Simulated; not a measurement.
# How long does MP2 take for Ta4Si3?

Ta4Si3 has 7 atoms, and is taken here as neutral and with spin multiplicity 5, which need not be its ground state. A run at the MP2/def2-TZVP level (271 basis functions) needed 56 s, on 4 threads of an Arm Neoverse V2, building on an earlier run.

Neighbour distances: Ta–Ta 2.58 to 3.05 Å, Ta–Si 2.49 to 2.64 Å, Si–Si 2.42 Å. Single points, run with an electronic-structure code. Settings: def2-TZVP (271 functions); unrestricted; no search from other starts; core potential; started from an earlier run. Each one ran with 4 threads of an Arm Neoverse V2.
- PBE-D4: 15 s; energy −1096.25103 hartree
- r²SCAN-D4: 48 s; energy −1096.54058 hartree
- HSE06-D4: 31 s; energy −1096.07307 hartree
- LC-ωPBE: 67 s; energy −1096.08815 hartree
- PBE0-D4: 38 s; energy −1096.09083 hartree
- MP2 (15 frozen orbitals): 56 s; energy −1093.96886 hartree, correlation energy −1.87094 hartree

No ratio to PBE-D4 is drawn for the higher levels, because of a start from an earlier run. ⟨S²⟩ of the unrestricted determinant reaches 8.02, against 6.00 for a pure spin state.

The MP2 run was launched with `dft run in.yaml --threads 4 --pin off --events-out ev --progress --plain --max-ram 4787MiB`.

Times are wall-clock times, each measured once on a shared host, where other jobs can slow it. The times of the program are those of a development build of December 2026. Results belong to these settings; their convergence is not shown here.
